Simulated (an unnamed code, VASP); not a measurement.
Timings for Zn6Al10N10O6: PBEsol and HSE06

The system is an interface cell of composition Zn6Al10N10O6. A run at the HSE06 level (32 atoms, 3×4×1 k mesh) took 10 s in the unnamed code, on one NVIDIA GB200 GPU and 8 threads of an Arm Neoverse V2.

Cell: 32 atoms, edges of 5.169, 3.230 and 21.561 Å, angles of 90°. Single point with forces, populations and analysis of states, computed with the unnamed code. Settings: plane waves to 420 eV with PAW; a 3×4×1 k mesh; no spin polarisation. HSE06 took 10 s on one NVIDIA GB200 GPU and 8 threads of an Arm Neoverse V2. Result: gap 3.03 eV, largest force 0.243 eV/Å.

The cell is the same as above. Single point with forces, stress and fields on a grid, computed with VASP 6.6.1. Settings: plane waves to 520 eV with PAW (Al, N, O, Zn); a 4×6×1 k mesh; no spin polarisation; PBEsol. Result: gap 1.61 eV, largest force 0.048 eV/Å.

The HSE06 run was launched with:
    dft run in.yaml --threads 8 --pin off --max-ram 118750MiB --runs-dir r --events-out ev --progress --plain --backend cuda --devices 0, --max-vram 170GiB

Each time is the wall time of a single run on a shared host, where other jobs can slow it. Other jobs may have used the GPU too. The unnamed code was a development build of December 2026, and later builds may differ in speed. Gaps lie between the cell's highest filled and lowest empty level on the k mesh. Results belong to these settings; their convergence is not shown here.
